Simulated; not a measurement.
# What PBE and CCSD(T) cost for BSiNH5

BSiNH5 (SMILES B1[NH2+][SiH2]1) has 8 atoms, and is taken here with a charge of +1 and with spin multiplicity 1. A run at the CCSD(T)/def2-TZVPP level (174 basis functions) finished in 20 s, on 2 threads of an Arm Neoverse V2. Every run below took under a minute.

Neighbour distances include: Si–N 1.91 Å, B–Si 1.94 Å, B–N 1.53 Å, Si–H 1.47 Å. Single points, computed with an electronic-structure code. Settings: def2-TZVPP (174 functions). Each run used 2 threads of an Arm Neoverse V2.

| Method | Energy (hartree) | Correlation energy (hartree) | HOMO–LUMO gap (eV) | Wall time | Notes |
| --- | --- | --- | --- | --- | --- |
| PBE-D4 | −371.57412 | – | – | 1.6 s |  |
| r²SCAN-D4 | −371.75964 | – | – | 3.2 s |  |
| B3LYP-D4 | −371.87353 | – | – | 2.3 s |  |
| PBE0-D4 | −371.61542 | – | 5.50 | 2.1 s |  |
| ωB97M-V | −371.77406 | – | – | 7.0 s |  |
| CCSD(T) | −371.21158 | −0.46471 | – | 20 s | 7 frozen orbitals |

With matching settings and hardware, r²SCAN-D4 took about 2.0 times as long as PBE-D4, ωB97M-V about 4.4 times and CCSD(T) about 12 times.

The CCSD(T) run was launched with `dft run in.yaml --threads 2 --pin off --events-out ev --progress --plain --max-ram 4352MiB`.

Times are wall-clock times, each measured once on a host shared with other jobs, which makes it rough. The program was a development build of December 2026, and later builds may differ in speed. Unless noted, its times include a search for a lower state from other starts. The results hold for the settings shown, and need not be converged.
